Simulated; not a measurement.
# C2H6AlB at 2 levels of theory: results, times and hardware

C2H6AlB has 10 atoms, and is taken here with a charge of +1 and with spin multiplicity 2. A run at the HSE06/def2-TZVPD level (208 basis functions) took 19 s, on 2 threads of an Arm Neoverse V1. Every run below took under a minute.

Neighbour distances include: Al–C 1.95 Å, C–C 1.35 Å, B–C 1.54 Å, Al–H 1.59 Å. Single points with forces, computed with an electronic-structure code. Settings: unrestricted. Each one ran with 2 threads of an Arm Neoverse V1.
- HSE06 (def2-TZVPD, 208 functions): 19 s; energy −346.45090 hartree
- r²SCAN0-D3(BJ) (def2-SVP, 90 functions): 11 s; energy −346.40869 hartree

No ratio is drawn from the two times, since the runs differ in settings.

The HSE06/def2-TZVPD run was launched with `dft run in.yaml --threads 2 --pin off --events-out ev --progress --plain --max-ram 4352MiB`.

Each time is the wall time of a single run on a host shared with other jobs, which makes it rough. The times of the program are those of a development build of December 2026. Unless noted, its times include a search for a lower state from other starts. The results hold for the settings shown, and need not be converged.
